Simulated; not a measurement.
# C4H9BOS: results and run times by method

C4H9BOS (SMILES [BH2-]1[SH+]C2OCCC12) has 16 atoms, and is taken here as neutral and with spin multiplicity 1. A run at the CCSD(T)/def2-SVP level (147 basis functions) needed 81 s, on 2 threads of an Intel Xeon at 2.5 GHz (Skylake/Cascade Lake). Every run below took under five minutes.

Neighbour distances include: C–S 2.01 Å, B–S 2.12 Å, C–O 1.36 to 1.45 Å, C–C 1.52 to 1.54 Å. Single points, computed with an electronic-structure code. Hardware for each run: 2 threads of an Intel Xeon at 2.5 GHz (Skylake/Cascade Lake).
- MP2 (def2-TZVPP, 354 functions; 11 frozen orbitals): 41 s; energy −655.05362 hartree, correlation energy −1.20693 hartree
- CCSD(T) (def2-SVP, 147 functions; 11 frozen orbitals): 81 s; energy −654.49845 hartree, correlation energy −1.07611 hartree

No cost ratio is given, since the runs differ in settings.

Another geometry was used too. Neighbour distances include: C–S 1.92 Å, B–S 2.08 Å, C–O 1.36 to 1.43 Å, C–C 1.52 to 1.54 Å. Single point, run with an electronic-structure code. Settings: def2-SVP (147 functions); no search from other starts. r²SCAN-D4 took 6.0 s on 2 threads of an Intel Xeon at 2.5 GHz (Skylake/Cascade Lake). Result: energy −655.58226 hartree, HOMO–LUMO gap 5.82 eV.

The CCSD(T)/def2-SVP run was launched with `dft run input.yaml --threads 2 --pin off --max-ram 5220MiB --events-out events.jsonl --progress --plain --runs-dir runs`.

Times are wall-clock times, each measured once on a shared host, where other jobs can slow it. The times of the program are those of a development build of December 2026. Unless noted, its times include a search for a lower state from other starts. Results belong to these settings; their convergence is not shown here.
